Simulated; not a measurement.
# Timings for C16H18CrF12N2O4: PBE, PBE0 and more

C16H18CrF12N2O4 has 53 atoms, and is taken here with a charge of +1 and with spin multiplicity 4, which need not be its ground state. A run at the PBE0-D4/def2-SVP level (597 basis functions) took 10 s, on one NVIDIA H100 GPU and 2 threads of an AMD EPYC 7R13 (Zen 3). Every run below took under a minute.

Neighbour distances include: Cr–O 1.94 to 1.96 Å, Cr–N 2.15 to 2.17 Å, C–F 1.34 to 1.35 Å, C–O 1.28 to 1.30 Å. Single points, run with an electronic-structure code. Settings: def2-SVP (597 functions); unrestricted; no search from other starts; density fitting. Hardware for each run: one NVIDIA H100 GPU and 2 threads of an AMD EPYC 7R13 (Zen 3).

| Method | Energy (hartree) | Wall time | Notes |
| --- | --- | --- | --- |
| BLYP-D4 | −3271.43199 | 11 s | started from an earlier run |
| PBE-D4 | −3269.23527 | 7.0 s | started from an earlier run |
| r²SCAN-D4 | −3270.67544 | 11 s | started from an earlier run |
| HF | −3259.36850 | 8.5 s | started from an earlier run |
| PBE0-D4 | −3269.26644 | 10 s |  |
| r²SCANh-D4 | −3270.53210 | 15 s | started from an earlier run |

No ratio to PBE-D4 is drawn for r²SCAN-D4, PBE0-D4 or r²SCANh-D4, because of different settings or a start from an earlier run.

The PBE0-D4 run was launched with `dft run in.yaml --threads 2 --pin off --events-out ev --progress --plain --max-ram 22528MiB --backend cuda --devices 0, --max-vram 18GiB`.

Each time is the wall time of a single run on a shared host, where other jobs can slow it. Other jobs may have used the GPU too. The program was a development build of December 2026, and later builds may differ in speed. The results hold for the settings shown, and need not be converged.
